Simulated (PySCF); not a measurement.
# The cost of calculations on C2H5F3SSi

C2H5F3SSi (SMILES FC(F)(F)C[SiH2]S) has 12 atoms, and is taken here as neutral and with spin multiplicity 1. An NMR calculation at the PBE0/pcSseg-1 level (158 basis functions) finished in 27 s in PySCF, on 1 thread of an Intel Xeon at 2.7 GHz. Every run below took under a minute.

Neighbour distances include: Si–S 2.14 Å, Si–C 1.90 Å, C–F 1.34 to 1.35 Å, C–C 1.49 Å. NMR calculation with field gradients, run with PySCF 2.14.0 (with in-house routines). Settings: pcSseg-1 (158 functions); density fitting. PBE0 took 27 s on 1 thread of an Intel Xeon at 2.7 GHz. Result: mean C shielding 107.1 ppm, mean H shielding 28.90 ppm, HOMO–LUMO gap 7.77 eV.

Neighbour distances include: Si–S 2.14 Å, Si–C 1.90 Å, C–F 1.34 to 1.35 Å, C–C 1.49 Å. Single point, run with PySCF 2.14.0 (with in-house routines). Settings: def2-SVP (131 functions); density fitting; continuum solvent, benzene. B3LYP took 7.7 s on 1 thread of an Intel Xeon Platinum 8488C (Sapphire Rapids). Result: energy −1066.00957 hartree, HOMO–LUMO gap 7.58 eV, dipole 1.67 D.

Each time is the wall time of a single run on a shared host, where other jobs can slow it. Results belong to these settings; their convergence is not shown here.
